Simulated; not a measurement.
# How long does r²SCAN take for BiSbS4?

The system is a crystal of composition BiSbS4. A run at the r²SCAN level (6 atoms, 12×12×4 k mesh) finished in 43 s, on 1 thread of an AMD EPYC (Zen 3). Every run below took under five minutes.

Cell: 6 atoms, space group P-3m1, edges of 3.818, 3.818 and 12.981 Å, angles of 90°, 90° and 120°, 27.31 Å³ per atom. Single points with forces and stress, run with an electronic-structure code. Settings: a 12×12×4 k mesh; no spin polarisation. Hardware for each run: 1 thread of an AMD EPYC (Zen 3).

| Method | Basis | Gap (eV) | Pressure (GPa) | Largest force (eV/Å) | Wall time | Notes |
| --- | --- | --- | --- | --- | --- | --- |
| PBE | PAW, 420 eV | none | 0.0 | 0.001 | 2.3 min | also bands on a path, DOS, Bader charges and populations |
| r²SCAN | PAW, 500 eV | none | −1.5 | 0.154 | 43 s |  |

No ratio is drawn from the two times, since the runs differ in settings.

The r²SCAN run was launched with `dft run input.yaml --threads 1 --pin off --max-ram 2560MiB --backend cpu --events-out ev --progress --plain --runs-dir out`.

Each time is the wall time of a single run on a shared host, where other jobs can slow it. The program was a development build of December 2026, and later builds may differ in speed. The results hold for the settings shown, and need not be converged.
